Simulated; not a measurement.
# AcF3: results and run times by method

The system is a crystal of composition AcF3. A run at the r²SCAN level (4 atoms, 6×6×6 k mesh) finished in 10 s, on 2 threads of an Arm Neoverse V1. Every run below took under a minute.

Cell: 4 atoms, space group Pm-3m, edges of 4.864 Å, angles of 90°, 28.77 Å³ per atom. Single points with forces, stress and populations, run with an electronic-structure code. Settings: plane waves to 600 eV with PAW; a 6×6×6 k mesh; no spin polarisation. Hardware for each run: 2 threads of an Arm Neoverse V1.

| Method | Gap (eV) | Pressure (GPa) | Wall time | Notes |
| --- | --- | --- | --- | --- |
| LDA | 6.05 | −3.2 | 5.3 s |  |
| PBEsol | 6.27 | −1.7 | 5.5 s |  |
| r²SCAN | 6.88 | −0.5 | 10 s | also fields on a grid |

No ratio to LDA is drawn for r²SCAN, since the runs differ in settings. The gap is 0.83 eV wider with r²SCAN than with LDA.

The r²SCAN run was launched with `dft run input.yaml --threads 2 --pin off --max-ram 3072MiB --backend cpu --events-out ev --progress --plain --runs-dir out`.

Times are wall-clock times, each measured once on a shared host, where other jobs can slow it. The program was a development build of December 2026, and later builds may differ in speed. Gaps are read on the k mesh, which can miss the band edges. The results hold for the settings shown, and need not be converged.
